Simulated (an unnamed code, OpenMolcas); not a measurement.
# The cost of calculations on SbH3O2

SbH3O2 (SMILES [OH][SbH][OH]) has 6 atoms, and is taken here as neutral and with spin multiplicity 1. A run at the CCSD(T)/def2-TZVPP level (154 basis functions) took 41 s in the unnamed code, on 2 threads of an Arm Neoverse V2.

Neighbour distances: Sb–O 1.96 Å, Sb–H 1.71 Å, O–H 0.96 Å. Single points, run with the unnamed code. Settings: core potential. Each run used 2 threads of an Arm Neoverse V2.

| Method | Basis | Energy (hartree) | Correlation energy (hartree) | HOMO–LUMO gap (eV) | Dipole (D) | Wall time | Notes |
| --- | --- | --- | --- | --- | --- | --- | --- |
| LDA | def2-TZVPP (154 functions) | −391.14348 | – | 4.52 | – | 0.85 s |  |
| BLYP-D4 | def2-TZVPP (154 functions) | −392.53803 | – | 4.52 | – | 1.3 s |  |
| B97M-V | def2-TZVPP (154 functions) | −392.55264 | – | 4.97 | – | 6.5 s |  |
| r²SCAN-D4 | def2-TZVPP (154 functions) | −392.62060 | – | 5.10 | 3.06 | 3.3 s | also forces |
| HSE06-D4 | def2-TZVPP (154 functions) | −392.43521 | – | 5.74 | – | 1.9 s |  |
| PBE0-D4 | def2-TZVPP (154 functions) | −392.44396 | – | 6.50 | – | 1.8 s |  |
| r²SCAN0-D4 | def2-TZVPP (154 functions) | −392.56037 | – | 6.85 | – | 3.3 s |  |
| PBE-QIDH | def2-TZVPP (154 functions) | −392.22082 | – | – | – | 3.5 s | 6 frozen orbitals |
| MP2 | def2-QZVPP (286 functions) | −391.95243 | −1.12250 | – | – | 8.5 s | 6 frozen orbitals |
| RPA@PBE | def2-TZVPP (154 functions) | −392.00607 | −1.23807 | – | – | 3.8 s | 6 frozen orbitals |
| CCSD(T) | def2-TZVPP (154 functions) | −391.68652 | −0.86845 | – | – | 41 s | 6 frozen orbitals |

With matching settings and hardware, PBE-QIDH/def2-TZVPP took about 2.7 times as long as BLYP-D4/def2-TZVPP, RPA@PBE/def2-TZVPP about 2.9 times and CCSD(T)/def2-TZVPP about 32 times. No ratio to BLYP-D4/def2-TZVPP is drawn for r²SCAN-D4/def2-TZVPP or MP2/def2-QZVPP, since the runs differ in settings.

Another geometry was used too. Neighbour distances: Sb–O 1.93 to 1.97 Å, Sb–H 1.72 Å, O–H 0.95 to 0.96 Å. Single points, run with OpenMolcas 26.06. Settings: def2-SVP (69 functions); core potential. Each one ran with 1 thread of an Arm Neoverse V1.

| Method | Energy (hartree) | Correlation energy (hartree) | HOMO–LUMO gap (eV) | Dipole (D) | Notes |
| --- | --- | --- | --- | --- | --- |
| PBE | −392.20849 | – | 4.10 | 2.27 | also forces |
| HF | −390.59464 | – | 12.18 | 2.86 | also forces |
| PBE0 | −392.21704 | – | 6.24 | 2.46 | also forces |
| CCSD(T) | −391.12702 | −0.53238 | – | – | 6 frozen orbitals |

The CCSD(T)/def2-TZVPP run was launched with `dft run in.yaml --threads 2 --pin off --events-out ev --progress --plain --max-ram 4352MiB`.

Each time is the wall time of a single run on a shared host, where other jobs can slow it. The times of the unnamed code are those of a development build of December 2026. Unless noted, its times include a search for a lower state from other starts. Results belong to these settings; their convergence is not shown here.
